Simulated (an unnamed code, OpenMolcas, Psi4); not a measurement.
# How long does CCSD(T) take for CBF2N?

CBF2N has 5 atoms, and is taken here with a charge of −1 and with spin multiplicity 2. A run at the CCSD(T)/def2-SVP level (70 basis functions) took 8.7 s in the unnamed code, on 1 thread of an Arm Neoverse V2.

Neighbour distances: B–F 1.39 Å, C–N 1.19 Å, B–C 1.51 Å. Single points, run with the unnamed code. Settings: def2-SVP (70 functions); unrestricted. Each run used 1 thread of an Arm Neoverse V2.

| Method | Energy (hartree) | Correlation energy (hartree) | Wall time | Notes |
| --- | --- | --- | --- | --- |
| PBE | −316.92595 | – | 2.3 s |  |
| SVWN5 | −314.94357 | – | 1.9 s |  |
| r²SCAN | −317.10843 | – | 5.7 s |  |
| HF | −315.72946 | – | 0.87 s |  |
| B3LYP | −317.26287 | – | 2.7 s |  |
| PBE0-D4 | −316.93032 | – | 2.8 s |  |
| ωB97M-V | −317.17245 | – | 12 s |  |
| B2PLYP | −316.99471 | – | 3.9 s | 5 frozen orbitals |
| MP2 | −316.43783 | −0.70837 | 1.1 s | 5 frozen orbitals |
| RPA@PBE | −316.75168 | −1.06798 | 3.3 s | 5 frozen orbitals |
| CCSD(T) | −316.48107 | −0.75161 | 8.7 s | 5 frozen orbitals |

No ratio to PBE is drawn for the higher levels, because of different settings or searches for a lower state. MP2 gives 94 % of the correlation energy of CCSD(T).

Another geometry was used too. Neighbour distances: B–F 1.31 Å, C–N 1.15 Å, B–C 1.54 Å. Single points, computed with Psi4 1.11. Settings: 6-311+G** (110 functions); unrestricted. Each one ran with 1 thread of an AMD EPYC 7R43 (Zen 3).

| Method | Energy (hartree) | Correlation energy (hartree) | Notes |
| --- | --- | --- | --- |
| BLYP | −317.56052 | – | also forces |
| r²SCAN | −317.44965 | – | also forces |
| HF | −316.06907 | – |  |
| HSE06 | −317.29277 | – | also forces |
| DSD-PBEP86 | −317.05565 | – | 5 frozen orbitals; density fitting for correlation |
| MP2 | −316.84744 | −0.77837 | 5 frozen orbitals |
| MP3 | −316.84278 | −0.77371 | 5 frozen orbitals |

The highest filled level lies above zero in at least one run, where the extra charge is then held only by the finite basis.

The geometry is the same as just above. Single points, computed with OpenMolcas 26.06. Settings: 6-311+G** (110 functions); unrestricted. Hardware for each run: 1 thread of an Arm Neoverse V2.

| Method | Energy (hartree) |
| --- | --- |
| PBE | −317.26337 |
| r²SCAN | −317.44966 |
| HF | −316.06907 |
| PBE0 | −317.26228 |

The highest filled level lies above zero in at least one run, where the extra charge is then held only by the finite basis.

The CCSD(T)/def2-SVP run was launched with `dft run molecule.yaml --threads 1 --pin off --max-ram 3480MiB --events-out events.jsonl --progress --plain --runs-dir runs`.

Each time is the wall time of a single run on a host shared with other jobs, which makes it rough. The times of the unnamed code are those of a development build of December 2026. Unless noted, its times include a search for a lower state from other starts. Results belong to these settings; their convergence is not shown here.
